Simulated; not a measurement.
# Al48SiO72: results and run times by method

The system is a supercell of composition Al48SiO72 with a charge of +1 per cell. A run at the HSE06 level (121 atoms, 1×1×1 shifted k mesh) needed 42 s, on one NVIDIA GB200 GPU and 8 threads of an Arm Neoverse V2. Every run below took under a minute.

Cell: 121 atoms, edges of 9.548, 9.548 and 13.014 Å, angles of 90°, 90° and 120°, 8.49 Å³ per atom. Single points with forces, populations and analysis of states, run with an electronic-structure code. Settings: a 1×1×1 shifted k mesh; spin-polarised; symmetry off. Hardware for each run: one NVIDIA GB200 GPU and 8 threads of an Arm Neoverse V2.

| Method | Basis | Gap (eV) | Largest force (eV/Å) | Net moment (μB) | Wall time |
| --- | --- | --- | --- | --- | --- |
| r²SCAN | PAW, 500 eV | 2.45 | 0.205 | 1.00 | 6.3 s |
| HSE06 | PAW, 420 eV | 3.05 | 0.298 | 1.00 | 42 s |

No cost ratio is given, since the runs differ in settings.

The HSE06 run was launched with `dft run in.yaml --threads 8 --pin off --max-ram 118750MiB --runs-dir r --events-out ev --progress --plain --backend cuda --devices 0, --max-vram 170GiB`.

Times are wall-clock times, each measured once on a host shared with other jobs, which makes it rough. Other jobs may have used the GPU too. The times of the program are those of a development build of December 2026. With spin, its times can include a search for a lower state. Gaps lie between the cell's highest filled and lowest empty level on the k mesh. The 1×1×1 mesh is coarse, and a denser one would cost more. The results hold for the settings shown, and need not be converged.
